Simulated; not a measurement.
# Timings for TlInSe2: PBE and r²SCAN

The system is a crystal of composition TlInSe2. A run at the r²SCAN level (8 atoms, 6×6×2 k mesh) needed 16 s, on 2 threads of an Arm Neoverse V2. Every run below took under a minute.

Cell: 8 atoms, space group P4/nmm, edges of 4.180, 4.180 and 12.892 Å, angles of 90°, 28.16 Å³ per atom. Single points with forces and stress, run with an electronic-structure code. Settings: a 6×6×2 k mesh; no spin polarisation. Each run used 2 threads of an Arm Neoverse V2.

| Method | Basis | Gap (eV) | Pressure (GPa) | Largest force (eV/Å) | Wall time | Notes |
| --- | --- | --- | --- | --- | --- | --- |
| PBE | PAW, 420 eV | 0.28 | 1.5 | 0.246 | 9.4 s | also bands on a path |
| r²SCAN | PAW, 500 eV | 0.52 | 0.0 | 0.002 | 16 s |  |

No ratio is drawn from the two times, since the runs differ in settings.

The r²SCAN run was launched with `dft run input.yaml --threads 2 --pin off --max-ram 3686MiB --backend cpu --events-out ev --progress --plain --runs-dir out`.

Times are wall-clock times, each measured once on a host shared with other jobs, which makes it rough. The times of the program are those of a development build of December 2026. Gaps are read on the k mesh, which can miss the band edges. Results belong to these settings; their convergence is not shown here.
